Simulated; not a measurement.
How long does CCSD(T) take for CH6SSiZn?

CH6SSiZn (SMILES [CH3][Zn][S][SiH3]) has 10 atoms, and is taken here as neutral and with spin multiplicity 1. A run at the CCSD(T)/def2-TZVPP level (263 basis functions) needed 88 s, on 4 threads of an Intel Xeon Platinum 8488C (Sapphire Rapids). Every run below took under five minutes.

Neighbour distances include: Zn–S 2.18 Å, Zn–C 1.93 Å, Si–S 2.13 Å, Si–H 1.48 to 1.49 Å. Single points, run with an electronic-structure code. Each run used 4 threads of an Intel Xeon Platinum 8488C (Sapphire Rapids).

Method      Basis                       Energy (hartree)  Correlation energy (hartree)  HOMO–LUMO gap (eV)  Dipole (D)  Wall time  Notes
LDA         def2-TZVPP (263 functions)  −2503.05400       –                             4.55                –           1.1 s
BLYP-D4     def2-TZVPP (263 functions)  −2508.95363       –                             4.60                –           1.6 s
B97M-V      def2-TZVPP (263 functions)  −2508.35994       –                             5.10                –           6.0 s
r²SCAN-D4   def2-TZVPP (263 functions)  −2508.79861       –                             5.23                1.80        3.3 s      also forces
HSE06-D4    def2-TZVPP (263 functions)  −2508.31466       –                             5.85                –           3.2 s
PBE0-D4     def2-TZVPP (263 functions)  −2508.33359       –                             6.61                –           2.6 s
r²SCAN0-D4  def2-TZVPP (263 functions)  −2508.74986       –                             6.94                –           4.0 s
B2PLYP      def2-TZVPP (263 functions)  −2508.31905       –                             –                   –           4.4 s      20 frozen orbitals
MP2         def2-QZVPP (477 functions)  −2506.85399       −1.06882                      –                   –           16 s       20 frozen orbitals
RPA@PBE     def2-TZVPP (263 functions)  −2507.14858       −1.50497                      –                   –           3.6 s      20 frozen orbitals
CCSD(T)     def2-TZVPP (263 functions)  −2506.75352       −1.03219                      –                   –           88 s       20 frozen orbitals

On like hardware and at like settings, B2PLYP/def2-TZVPP took about 4.0 times as long as LDA/def2-TZVPP, RPA@PBE/def2-TZVPP about 3.3 times and CCSD(T)/def2-TZVPP about 80 times. No ratio to LDA/def2-TZVPP is drawn for r²SCAN-D4/def2-TZVPP or MP2/def2-QZVPP, since the runs differ in settings.

The CCSD(T)/def2-TZVPP run was launched with:
    dft run in.yaml --threads 4 --pin off --events-out ev --progress --plain --max-ram 10444MiB

Times are wall-clock times, each measured once on a host shared with other jobs, which makes it rough. The program was a development build of December 2026, and later builds may differ in speed. Unless noted, its times include a search for a lower state from other starts. Results belong to these settings; their convergence is not shown here.
